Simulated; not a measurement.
C2H8O3Si: results and run times by method

C2H8O3Si (SMILES CC(=O)O.O[SiH3]) has 14 atoms, and is taken here as neutral and with spin multiplicity 1. A run at the r²SCAN-D4/def2-SVP level (128 basis functions) finished in 2.1 s, on 2 threads of an Arm Neoverse V2. Every run below took under ten seconds.

Neighbour distances include: Si–O 1.63 Å, C–O 1.20 to 1.34 Å, C–C 1.50 Å, Si–H 1.45 to 1.47 Å. No bond of normal length joins C2H4O2 and SiH4O, which come within 2.91 Å. Single points, computed with an electronic-structure code. Each run used 2 threads of an Arm Neoverse V2.

Method     Basis                     Energy (hartree)  Wall time  Notes
r²SCAN-D4  def2-SVP (128 functions)  −595.71905        2.1 s      no search from other starts
HF         STO-3G (42 functions)     −586.56483        0.21 s

No ratio is drawn from the two times, since the runs differ in settings.

The r²SCAN-D4/def2-SVP run was launched with:
    dft run input.yaml --threads 2 --pin off --max-ram 4350MiB --events-out events.jsonl --progress --plain --runs-dir runs

Times are wall-clock times, each measured once on a shared host, where other jobs can slow it. The program was a development build of December 2026, and later builds may differ in speed. Unless noted, its times include a search for a lower state from other starts. The results hold for the settings shown, and need not be converged.
